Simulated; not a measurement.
What HF and r²SCAN cost for C5H7FOS

C5H7FOS (SMILES CC1CS(=O)C=C1F) has 15 atoms, and is taken here as neutral and with spin multiplicity 1. A run at the r²SCAN-D4/def2-SVP level (151 basis functions) needed 2.2 s, on 4 threads of an Arm Neoverse V1. Every run below took under ten seconds.

Neighbour distances include: S–O 1.46 Å, C–S 1.81 to 1.87 Å, C–F 1.34 Å, C–C 1.32 to 1.53 Å. Single points, run with an electronic-structure code. Hardware for each run: 4 threads of an Arm Neoverse V1.

Method     Basis                     Energy (hartree)  Wall time  Notes
r²SCAN-D4  def2-SVP (151 functions)  −767.30344        2.2 s      no search from other starts
HF         STO-3G (51 functions)     −755.97464        0.24 s

No ratio is drawn from the two times, since the runs differ in settings.

The r²SCAN-D4/def2-SVP run was launched with:
    dft run input.yaml --threads 4 --pin off --max-ram 7830MiB --events-out events.jsonl --progress --plain --runs-dir runs

Times are wall-clock times, each measured once on a shared host, where other jobs can slow it. The program was a development build of December 2026, and later builds may differ in speed. Unless noted, its times include a search for a lower state from other starts. Results belong to these settings; their convergence is not shown here.
